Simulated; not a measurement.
C4H11Si at 2 levels of theory: results, times and hardware

C4H11Si (SMILES C[SiH+]C(C)C) has 16 atoms, and is taken here with a charge of +1 and with spin multiplicity 1. A run at the r²SCAN-D4/def2-SVP level (129 basis functions) took 2.7 s, on 2 threads of an Arm Neoverse V1.

Neighbour distances: Si–C 1.88 to 1.90 Å, C–C 1.54 Å, Si–H 1.46 Å, C–H 1.09 to 1.10 Å. Single points, run with an electronic-structure code. Hardware for each run: 2 threads of an Arm Neoverse V1.

Method     Basis                     Energy (hartree)  Wall time  Notes
r²SCAN-D4  def2-SVP (129 functions)  −447.91319        2.7 s      no search from other starts
HF         STO-3G (40 functions)     −441.46870        0.20 s

No cost ratio is given, since the runs differ in settings.

The r²SCAN-D4/def2-SVP run was launched with:
    dft run input.yaml --threads 2 --pin off --max-ram 4350MiB --events-out events.jsonl --progress --plain --runs-dir runs

Each time is the wall time of a single run on a host shared with other jobs, which makes it rough. The times of the program are those of a development build of December 2026. Unless noted, its times include a search for a lower state from other starts. The results hold for the settings shown, and need not be converged.
